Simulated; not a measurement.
# What HF and r²SCAN cost for CH3AlMgO

CH3AlMgO has 7 atoms, and is taken here as neutral and with spin multiplicity 1. A run at the r²SCAN-D4/def2-SVP level (79 basis functions) took 2.8 s, on 1 thread of an Arm Neoverse V1.

Neighbour distances include: Mg–Al 2.60 Å, Al–O 1.82 Å, Al–C 1.99 Å, Mg–C 2.27 Å. Single points, run with an electronic-structure code. Hardware for each run: 1 thread of an Arm Neoverse V1.

| Method | Basis | Energy (hartree) | Wall time | Notes |
| --- | --- | --- | --- | --- |
| r²SCAN-D4 | def2-SVP (79 functions) | −557.20312 | 2.8 s | no search from other starts |
| HF | STO-3G (31 functions) | −548.95193 | 0.22 s |  |

No cost ratio is given, since the runs differ in settings.

The r²SCAN-D4/def2-SVP run was launched with `dft run input.yaml --threads 1 --pin off --max-ram 2610MiB --events-out events.jsonl --progress --plain --runs-dir runs`.

Times are wall-clock times, each measured once on a shared host, where other jobs can slow it. The times of the program are those of a development build of December 2026. Unless noted, its times include a search for a lower state from other starts. The results hold for the settings shown, and need not be converged.
